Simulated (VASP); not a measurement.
# How long does r²SCAN take for KOs2AsS4?

The system is a crystal of composition KOs2AsS4. A run at the r²SCAN level (8 atoms, 7×7×7 k mesh) finished in 19 min in VASP, with 1 MPI rank on an Intel Xeon (Emerald Rapids).

Cell: 8 atoms, space group I-42m, edges of 6.129 Å, angles of 115.5°, 115.5° and 98°, 21.51 Å³ per atom. Single point with forces and stress, run with VASP 6.6.1. Settings: plane waves to 660 eV with PAW (As, K_sv, Os, S); a 7×7×7 k mesh; no spin polarisation. r²SCAN took 19 min with 1 MPI rank on an Intel Xeon (Emerald Rapids). Result: no gap, pressure −1.2 GPa, largest force 5.980 eV/Å.

The forces show that the atoms are well away from equilibrium. The time of r²SCAN includes a first step with PBE, which took 4.9 min.

Another cell: 8 atoms, space group I-42m, edges of 6.151 Å, angles of 115.5°, 115.5° and 98°, 21.74 Å³ per atom. Single point with forces and stress, computed with VASP 6.6.1. Settings: plane waves to 600 eV with PAW (As, K_sv, Os, S); a 7×7×7 k mesh; no spin polarisation. LDA took 3.4 min with 1 MPI rank on an Intel Xeon Platinum 8559C (Emerald Rapids). Result: no gap, pressure −5.1 GPa, largest force 5.825 eV/Å.

The forces show that the atoms are well away from equilibrium.

Each step of the r²SCAN run was launched with `mpirun -np 1 vasp_std > vasp.out`.

Times are wall-clock times, each measured once on a host shared with other jobs, which makes it rough. The results hold for the settings shown, and need not be converged.
